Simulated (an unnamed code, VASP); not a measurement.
# Ga2AsN: results and run times by method

The system is a crystal of composition Ga2AsN. A run at the HSE06 level (4 atoms, 4×4×4 k mesh) finished in 39 s in the unnamed code, on 4 threads of an Arm Neoverse N1.

Cell: 4 atoms, space group R3m, edges of 6.333 Å, angles of 33°, 16.72 Å³ per atom. Single points with forces and stress, run with the unnamed code. Settings: no spin polarisation.

| Method | Basis | k mesh | Gap (eV) | Pressure (GPa) | Largest force (eV/Å) | Wall time | Hardware | Notes |
| --- | --- | --- | --- | --- | --- | --- | --- | --- |
| PBE | PAW, 420 eV | 8×8×8 | none | 4.0 | 0.216 | 5.8 s | 2 threads, Arm Neoverse V2 | also bands on a path |
| r²SCAN | PAW, 500 eV | 8×8×8 | none | 0.0 | 0.003 | 17 s | 2 threads, Arm Neoverse V2 | also bands on a path |
| HSE06 | PAW, 420 eV | 4×4×4 | none | 0.8 | 0.255 | 39 s | 4 threads, Arm Neoverse N1 | also fields on a grid |

No ratio to PBE is drawn for r²SCAN or HSE06, since the runs differ in hardware or settings.

Starting cell: 4 atoms, space group R3m, edges of 3.626, 3.626 and 6.281 Å, angles of 73.2°, 73.2° and 60°, 16.86 Å³ per atom. Relaxations of cell and atoms, computed with VASP 6.6.1. Settings: plane waves to 600 eV with PAW (As, Ga_d, N); no spin polarisation.

| Method | k mesh | Relaxed volume (Å³/atom) | Gap (eV) |
| --- | --- | --- | --- |
| PBE | 6×6×6 | 17.42 | none |
| r²SCAN | 8×8×8 | 16.77 | none |

The HSE06 run was launched with `dft run input.yaml --threads 4 --pin off --max-ram 3686MiB --backend cpu --events-out ev --progress --plain --runs-dir out`.

Times are wall-clock times, each measured once on a host shared with other jobs, which makes it rough. The times of the unnamed code are those of a development build of December 2026. The 4×4×4 mesh is coarse, and a denser one would cost more. Results belong to these settings; their convergence is not shown here.
